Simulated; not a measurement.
# The cost of calculations on MoCrSi4

The system is a crystal of composition MoCrSi4. A run at the r²SCAN level (6 atoms, 12×12×6 k mesh) finished in 2.7 min, on 1 thread of an Intel Xeon at 2.7 GHz.

Cell: 6 atoms, space group P4/mmm, edges of 3.156, 3.156 and 7.705 Å, angles of 90°, 12.79 Å³ per atom. Single points with forces, stress, bands on a path, DOS, Bader charges, populations and fields on a grid, run with an electronic-structure code. Settings: a 12×12×6 k mesh; no spin polarisation. Each run used 1 thread of an Intel Xeon at 2.7 GHz.
- PBE (plane waves to 420 eV with PAW): 1.8 min; no gap, pressure 0.0 GPa, largest force 0.003 eV/Å
- r²SCAN (plane waves to 500 eV with PAW): 2.7 min; no gap, pressure −4.3 GPa, largest force 0.104 eV/Å

No ratio is drawn from the two times, since the runs differ in settings.

The r²SCAN run was launched with `dft run input.yaml --threads 1 --pin off --max-ram 2560MiB --backend cpu --events-out ev --progress --plain --runs-dir out`.

Times are wall-clock times, each measured once on a shared host, where other jobs can slow it. The program was a development build of December 2026, and later builds may differ in speed. Results belong to these settings; their convergence is not shown here.
